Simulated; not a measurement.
# The cost of calculations on GeSiH4OBrF

GeSiH4OBrF has 9 atoms, and is taken here as neutral and with spin multiplicity 1. A run at the r²SCAN-D4/def2-SVP level (130 basis functions) finished in 1.8 s, on 2 threads of an Intel Xeon 6975P-C (Granite Rapids).

Neighbour distances include: Ge–Br 2.39 Å, Ge–F 1.85 Å, Si–O 1.66 Å, Si–H 1.46 Å. No bond of normal length joins GeBrF and SiH4O, which come within 2.43 Å. Single points, computed with an electronic-structure code. Each one ran with 2 threads of an Intel Xeon 6975P-C (Granite Rapids).

| Method | Basis | Energy (hartree) | HOMO–LUMO gap (eV) | Wall time | Notes |
| --- | --- | --- | --- | --- | --- |
| r²SCAN-D4 | def2-SVP (130 functions) | −5117.31660 | 4.46 | 1.8 s | no search from other starts |
| HF | STO-3G (59 functions) | −5056.27706 | – | 0.42 s |  |

No ratio is drawn from the two times, since the runs differ in settings.

The r²SCAN-D4/def2-SVP run was launched with `dft run input.yaml --threads 2 --pin off --max-ram 4350MiB --events-out events.jsonl --progress --plain --runs-dir runs`.

Each time is the wall time of a single run on a shared host, where other jobs can slow it. The program was a development build of December 2026, and later builds may differ in speed. Unless noted, its times include a search for a lower state from other starts. The results hold for the settings shown, and need not be converged.
